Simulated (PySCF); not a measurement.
# Timings for C10H10Ce: revPBE, ωB97X and more

C10H10Ce has 21 atoms, and is taken here with a charge of +1 and with spin multiplicity 1. A run at the ωB97X level (223 basis functions) needed 52 s in PySCF, on 4 threads of an Intel Xeon, building on an earlier run. Every run below took under five minutes.

Neighbour distances: Ce–C 2.71 to 2.77 Å, C–C 1.42 to 1.43 Å, C–H 1.10 Å. Single points with forces, run with PySCF 2.14.0. Settings: Ce lcecp-1-SVP with ECP47, C def2-SVP, H def2-SVP (223 functions); density fitting; one f electron in the core, outside the multiplicity; started from an earlier run. Hardware for each run: 4 threads of an Intel Xeon.
- revPBE: 37 s; energy −418.83584 hartree, HOMO–LUMO gap 3.07 eV
- r²SCAN: 74 s; energy −418.68236 hartree, HOMO–LUMO gap 3.38 eV
- HF: 17 s; energy −415.88861 hartree, HOMO–LUMO gap 9.19 eV
- ωB97X: 52 s; energy −418.78928 hartree, HOMO–LUMO gap 8.80 eV

No ratio to revPBE is drawn for r²SCAN or ωB97X, because of a start from an earlier run.

The ωB97X run was launched with `OMP_NUM_THREADS=4 python run.py`.

Times are wall-clock times, each measured once on a host shared with other jobs, which makes it rough. The results hold for the settings shown, and need not be converged.
